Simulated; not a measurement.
# How long does CCSD(T) take for SiNH5O?

SiNH5O (SMILES ON[SiH3]) has 8 atoms, and is taken here as neutral and with spin multiplicity 1. A run at the CCSD(T)/def2-TZVP level (129 basis functions) finished in 19 s, on 1 thread of an Arm Neoverse V1. Every run below took under a minute.

Neighbour distances include: Si–N 1.74 Å, N–O 1.43 Å, Si–H 1.46 Å, O–H 0.97 Å. Single points, run with an electronic-structure code. Hardware for each run: 1 thread of an Arm Neoverse V1.
- r²SCAN-D4 (def2-SVP, 71 functions; no search from other starts): 1.8 s; energy −422.12163 hartree
- HF (STO-3G, 24 functions): 0.12 s; energy −416.05072 hartree

No ratio is drawn from the two times, since the runs differ in settings.

Another geometry was used too. Neighbour distances include: Si–N 1.75 Å, N–O 1.41 Å, Si–H 1.49 to 1.50 Å, O–H 0.97 Å. Single point, run with an electronic-structure code. Settings: def2-TZVP (129 functions). CCSD(T) (7 frozen orbitals) took 19 s on 1 thread of an Arm Neoverse V1. Result: energy −421.78970 hartree, correlation energy −0.62185 hartree.

The CCSD(T)/def2-TZVP run was launched with `dft run input.yaml --threads 1 --pin off --max-ram 2610MiB --events-out events.jsonl --progress --plain --runs-dir runs`.

Times are wall-clock times, each measured once on a host shared with other jobs, which makes it rough. The program was a development build of December 2026, and later builds may differ in speed. Unless noted, its times include a search for a lower state from other starts. Results belong to these settings; their convergence is not shown here.
